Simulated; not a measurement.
# The cost of calculations on C5H9BrO

C5H9BrO (SMILES CC1C(O)CC1Br) has 16 atoms, and is taken here as neutral and with spin multiplicity 1. A run at the r²SCAN-D4/def2-SVP level (161 basis functions) finished in 2.0 s, on 4 threads of an Arm Neoverse V2. Every run below took under ten seconds.

Neighbour distances include: C–Br 1.95 Å, C–O 1.40 Å, C–C 1.51 to 1.55 Å, O–H 0.96 Å. Single points, computed with an electronic-structure code. Each one ran with 4 threads of an Arm Neoverse V2.

| Method | Basis | Energy (hartree) | Wall time | Notes |
| --- | --- | --- | --- | --- |
| r²SCAN-D4 | def2-SVP (161 functions) | −2844.62641 | 2.0 s | no search from other starts |
| HF | STO-3G (57 functions) | −2810.77572 | 0.22 s |  |

No cost ratio is given, since the runs differ in settings.

The r²SCAN-D4/def2-SVP run was launched with `dft run input.yaml --threads 4 --pin off --max-ram 7830MiB --events-out events.jsonl --progress --plain --runs-dir runs`.

Each time is the wall time of a single run on a host shared with other jobs, which makes it rough. The program was a development build of December 2026, and later builds may differ in speed. Unless noted, its times include a search for a lower state from other starts. The results hold for the settings shown, and need not be converged.
